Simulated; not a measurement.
# Timings for CH3NO4Zr: PBE0, CCSD(T) and more

CH3NO4Zr has 10 atoms, and is taken here as neutral and with spin multiplicity 3, which need not be its ground state. A run at the CCSD(T)/def2-SVP level (130 basis functions) finished in 79 s, on 2 threads of an Intel Xeon 6975P-C (Granite Rapids).

Neighbour distances include: Zr–O 1.91 Å, Zr–N 2.09 Å, C–O 1.22 Å, C–N 1.30 Å. Single points, run with an electronic-structure code. Settings: unrestricted; core potential. Each run used 2 threads of an Intel Xeon 6975P-C (Granite Rapids).
- MP2 (def2-TZVPP, 284 functions; 6 frozen orbitals): 20 s; energy −441.97795 hartree, correlation energy −1.58927 hartree
- CCSD(T) (def2-SVP, 130 functions; 6 frozen orbitals): 79 s; energy −441.18172 hartree, correlation energy −1.29018 hartree

No cost ratio is given, since the runs differ in settings.

Another geometry was used too. Neighbour distances include: Zr–O 1.91 Å, Zr–N 2.07 Å, C–O 1.17 Å, C–N 1.20 Å. Single point, computed with an electronic-structure code. Settings: def2-SVPD (190 functions); unrestricted; core potential. PBE0 took 83 s on 2 threads of an Intel Xeon 6975P-C (Granite Rapids). Result: energy −441.96154 hartree.

The CCSD(T)/def2-SVP run was launched with `dft run input.yaml --threads 2 --pin off --max-ram 6090MiB --events-out events.jsonl --progress --plain --runs-dir runs`.

Times are wall-clock times, each measured once on a host shared with other jobs, which makes it rough. The program was a development build of December 2026, and later builds may differ in speed. Unless noted, its times include a search for a lower state from other starts. The results hold for the settings shown, and need not be converged.
